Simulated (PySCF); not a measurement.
# CH8AsB2N at 2 levels of theory: results, times and hardware

CH8AsB2N has 13 atoms, and is taken here as neutral and with spin multiplicity 1. A TDDFT calculation at the B3LYP/def2-SVPD level (182 basis functions) finished in 44 s in PySCF, on 1 thread of an Arm Neoverse N1. Every run below took under a minute.

Neighbour distances include: B–As 2.13 Å, B–N 1.46 Å, B–C 1.69 Å, B–B 1.57 Å. No bond of normal length joins CH6AsB2N, H and H, which come within 1.43 Å. TDDFT calculation with polarisability and fields on a grid, run with PySCF 2.14.0 (with in-house routines). Settings: def2-SVPD (182 functions); density fitting. B3LYP (5 singlets and 2 triplets) took 44 s on 1 thread of an Arm Neoverse N1. Result: lowest singlet excitation 3.81 eV, HOMO–LUMO gap 4.74 eV.

The geometry is the same as above. NMR calculation with field gradients and fields on a grid, run with PySCF 2.14.0 (with in-house routines). Settings: pcSseg-1 (149 functions); density fitting. PBE0 took 36 s on 1 thread of an Arm Neoverse N1. Result: mean C shielding 99.7 ppm, mean H shielding 25.60 ppm, HOMO–LUMO gap 5.14 eV.

Each time is the wall time of a single run on a shared host, where other jobs can slow it. The results hold for the settings shown, and need not be converged.
